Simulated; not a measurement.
# How long does CCSDT(Q) take for CSi2?

CSi2 has 3 atoms, and is taken here with a charge of +1 and with spin multiplicity 4, which need not be its ground state. A run at the CCSDT(Q)/cc-pVTZ level (98 basis functions) needed 30 s, on one NVIDIA H100 GPU and 2 threads of an AMD EPYC 7R13 (Zen 3). Every run below took under five minutes.

Neighbour distances: Si–Si 2.29 Å, Si–C 1.76 to 1.82 Å. Single points, run with an electronic-structure code.

| Method | Basis | Energy (hartree) | Correlation energy (hartree) | Wall time | Hardware | Notes |
| --- | --- | --- | --- | --- | --- | --- |
| PBE | cc-pVTZ (98 functions) | −616.27032 | – | 3.0 s | 1 × NVIDIA H100 + 2 threads, AMD EPYC 7R13 (Zen 3) | unrestricted |
| r²SCAN | cc-pVTZ (98 functions) | −616.53622 | – | 2.3 s | 1 × NVIDIA H100 + 2 threads, AMD EPYC 7R13 (Zen 3) | unrestricted; also forces |
| HF | cc-pVTZ (98 functions) | −615.30148 | – | 5.5 s | 1 thread, AMD EPYC 7R13 (Zen 3) | unrestricted |
| B3LYP | cc-pVTZ (98 functions) | −616.63895 | – | 3.1 s | 1 × NVIDIA H100 + 2 threads, AMD EPYC 7R13 (Zen 3) | unrestricted |
| PBE0 | cc-pVTZ (98 functions) | −616.31638 | – | 2.0 s | 1 × NVIDIA H100 + 2 threads, AMD EPYC 7R13 (Zen 3) | unrestricted; also forces |
| r²SCAN0 | cc-pVTZ (98 functions) | −616.51910 | – | 4.4 s | 1 × NVIDIA H100 + 2 threads, AMD EPYC 7R13 (Zen 3) | unrestricted |
| B2PLYP | cc-pVTZ (98 functions) | −616.33675 | – | 5.0 s | 1 × NVIDIA H100 + 2 threads, AMD EPYC 7R13 (Zen 3) | 11 frozen orbitals; unrestricted |
| MP2 | 6-31G* (53 functions) | −615.48268 | −0.25274 | 4.1 s | 1 thread, Arm Neoverse V1 | no frozen orbitals; unrestricted |
| RPA@PBE | cc-pVTZ (98 functions) | −615.78438 | −0.51763 | 9.0 s | 1 × NVIDIA H100 + 2 threads, AMD EPYC 7R13 (Zen 3) | 11 frozen orbitals; unrestricted |
| SC-NEVPT2(5,6) | 6-31G (35 functions) | −615.30775 | – | 4.2 s | 1 thread, Arm Neoverse V1 | frozen core; restricted open-shell; also forces |
| CCSD(T) | def2-TZVPP (115 functions) | −615.62082 | −0.32562 | 21 s | 1 × NVIDIA H100 + 2 threads, AMD EPYC 7R13 (Zen 3) | 11 frozen orbitals; unrestricted |
| CCSD(T) | def2-QZVPP (197 functions) | −615.65584 | −0.34241 | 88 s | 4 threads, Arm Neoverse V1 | 11 frozen orbitals; unrestricted |
| CCSDT | cc-pVDZ (50 functions) | −615.54716 | −0.29399 | 36 s | 1 thread, Arm Neoverse V1 | 11 frozen orbitals; restricted open-shell |
| CCSDT(Q) | cc-pVTZ (98 functions) | −615.63187 | −0.33037 | 30 s | 1 × NVIDIA H100 + 2 threads, AMD EPYC 7R13 (Zen 3) | 11 frozen orbitals; unrestricted |

No ratio to PBE/cc-pVTZ is drawn for the higher levels, because of different hardware or settings or searches for a lower state. ⟨S²⟩ of the unrestricted determinant reaches 3.92, against 3.75 for a pure spin state. The T1 diagnostic reaches 0.052, so coupled cluster is less dependable here than usual.

The CCSDT(Q)/cc-pVTZ run was launched with `dft run in.yaml --threads 2 --pin off --events-out ev --progress --plain --max-ram 16896MiB --backend cuda --devices 0, --max-vram 18GiB`.

Times are wall-clock times, each measured once on a shared host, where other jobs can slow it. Other jobs may have used the GPU too. The times of the program are those of a development build of December 2026. Unless noted, its times include a search for a lower state from other starts. The results hold for the settings shown, and need not be converged.
